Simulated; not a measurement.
# RhBi2: results and run times by method

The system is a crystal of composition RhBi2. A relaxation of cell and atoms at the r²SCAN level (12 atoms, 4×4×4 k mesh) needed 2.1 min, on 4 threads of an AMD EPYC 9R14 (Zen 4). Every run below took under five minutes.

Starting cell: 12 atoms, space group P2_1/c, edges of 6.921, 6.795 and 6.961 Å, angles of 90°, 117.7° and 90°, 24.14 Å³ per atom. Relaxations of cell and atoms, run with an electronic-structure code. Settings: a 4×4×4 k mesh; no spin polarisation.
- LDA (plane waves to 420 eV with PAW): 2.1 min on 8 threads of an AMD EPYC (Zen 3); relaxed volume 23.68 Å³/atom, no gap
- PBEsol (plane waves to 420 eV with PAW): 2.5 min on 8 threads of an AMD EPYC (Zen 3); relaxed volume 24.19 Å³/atom, no gap
- r²SCAN (plane waves to 500 eV with PAW (an earlier set)): 2.1 min on 4 threads of an AMD EPYC 9R14 (Zen 4); relaxed volume 24.82 Å³/atom, no gap

No ratio to LDA is drawn for r²SCAN, since the runs differ in hardware and settings.

The r²SCAN run was launched with `dft run input.yaml --threads 4 --pin off --max-ram 10240MiB --backend cpu --events-out ev --progress --plain --runs-dir out`.

Each time is the wall time of a single run on a shared host, where other jobs can slow it. The times of the program are those of a development build of December 2026. Results belong to these settings; their convergence is not shown here.
